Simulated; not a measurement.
# What PBEsol and HSE06 cost for Ga47O73

The system is a supercell of composition Ga47O73 with a charge of +3 per cell. A run at the HSE06 level (120 atoms, 1×1×1 shifted k mesh) took 86 s, on one NVIDIA GB200 GPU and 8 threads of an Arm Neoverse V2.

Cell: 120 atoms, edges of 12.277, 9.142 and 11.621 Å, angles of 90°, 103.7° and 90°, 10.56 Å³ per atom. Single point with forces, populations and analysis of states, run with an electronic-structure code. Settings: plane waves to 420 eV with PAW; a 1×1×1 shifted k mesh; no spin polarisation; symmetry off. HSE06 took 86 s on one NVIDIA GB200 GPU and 8 threads of an Arm Neoverse V2. Result: gap 0.19 eV, largest force 1.814 eV/Å.

At one k point in this cell, the results of HSE06 may be off. The forces show that the atoms are well away from equilibrium.

Starting cell: 120 atoms, edges of 12.277, 9.142 and 11.621 Å, angles of 90°, 103.7° and 90°, 10.56 Å³ per atom. Its atoms' positions may differ from those above. Relaxation of the atoms, run with an electronic-structure code. Further output: populations. Settings: plane waves to 420 eV with PAW; a 1×1×1 shifted k mesh; no spin polarisation; symmetry off. PBEsol took 18 s on one NVIDIA GB200 GPU and 8 threads of an Arm Neoverse V2. Result: gap 0.05 eV.

The HSE06 run was launched with `dft run in.yaml --threads 8 --pin off --max-ram 118750MiB --runs-dir r --events-out ev --progress --plain --backend cuda --devices 0, --max-vram 170GiB`.

Times are wall-clock times, each measured once on a shared host, where other jobs can slow it. Other jobs may have used the GPU too. The program was a development build of December 2026, and later builds may differ in speed. Gaps lie between the cell's highest filled and lowest empty level on the k mesh. The results hold for the settings shown, and need not be converged.
